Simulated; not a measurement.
# The cost of calculations on C6H8N2

C6H8N2 (SMILES C1=NC(C2CC2)=NC1) has 16 atoms, and is taken here as neutral and with spin multiplicity 1. A run at the r²SCAN-D4/def2-SVP level (152 basis functions) finished in 2.3 s, on 4 threads of an Arm Neoverse V1. Every run below took under ten seconds.

Neighbour distances: C–N 1.28 to 1.43 Å, C–C 1.47 to 1.50 Å, C–H 1.07 to 1.09 Å. Single points, computed with an electronic-structure code. Hardware for each run: 4 threads of an Arm Neoverse V1.

| Method | Basis | Energy (hartree) | Wall time | Notes |
| --- | --- | --- | --- | --- |
| r²SCAN-D4 | def2-SVP (152 functions) | −342.44321 | 2.3 s | no search from other starts |
| HF | STO-3G (48 functions) | −336.49737 | 0.22 s |  |

No cost ratio is given, since the runs differ in settings.

The r²SCAN-D4/def2-SVP run was launched with `dft run input.yaml --threads 4 --pin off --max-ram 8700MiB --events-out events.jsonl --progress --plain --runs-dir runs`.

Times are wall-clock times, each measured once on a shared host, where other jobs can slow it. The times of the program are those of a development build of December 2026. Unless noted, its times include a search for a lower state from other starts. The results hold for the settings shown, and need not be converged.
